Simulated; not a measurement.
# MgNH2F: results and run times by method

MgNH2F has 5 atoms, and is taken here with a charge of +1 and with spin multiplicity 2. A run at the CCSD(T)/def2-TZVP level (106 basis functions) took 2.0 min, on 1 thread of an Arm Neoverse V2. Every run below took under five minutes.

Neighbour distances: Mg–F 1.76 Å, Mg–N 1.88 Å, N–H 1.01 Å. Single points, run with an electronic-structure code. Settings: def2-TZVP (106 functions); unrestricted. Each one ran with 1 thread of an Arm Neoverse V2.

| Method | Energy (hartree) | Correlation energy (hartree) | Wall time | Notes |
| --- | --- | --- | --- | --- |
| PBE | −355.40404 | – | 20 s |  |
| revPBE | −355.59835 | – | 19 s |  |
| r²SCAN | −355.59783 | – | 22 s |  |
| HF | −354.53061 | – | 2.9 s |  |
| B3LYP | −355.71473 | – | 10 s |  |
| PBE0 | −355.42567 | – | 7.5 s |  |
| MP2 | −355.14299 | −0.61238 | 3.6 s | 3 frozen orbitals |
| CCSD(T) | −355.17697 | −0.64636 | 2.0 min | 3 frozen orbitals |

No ratio to PBE is drawn for the higher levels, because of different settings or searches for a lower state. MP2 gives 95 % of the correlation energy of CCSD(T).

The CCSD(T) run was launched with `dft run run.yaml --threads 1 --pin off --max-ram 2610MiB --events-out events.jsonl --progress --plain --runs-dir runs`.

Times are wall-clock times, each measured once on a host shared with other jobs, which makes it rough. The program was a development build of December 2026, and later builds may differ in speed. Unless noted, its times include a search for a lower state from other starts. Results belong to these settings; their convergence is not shown here.
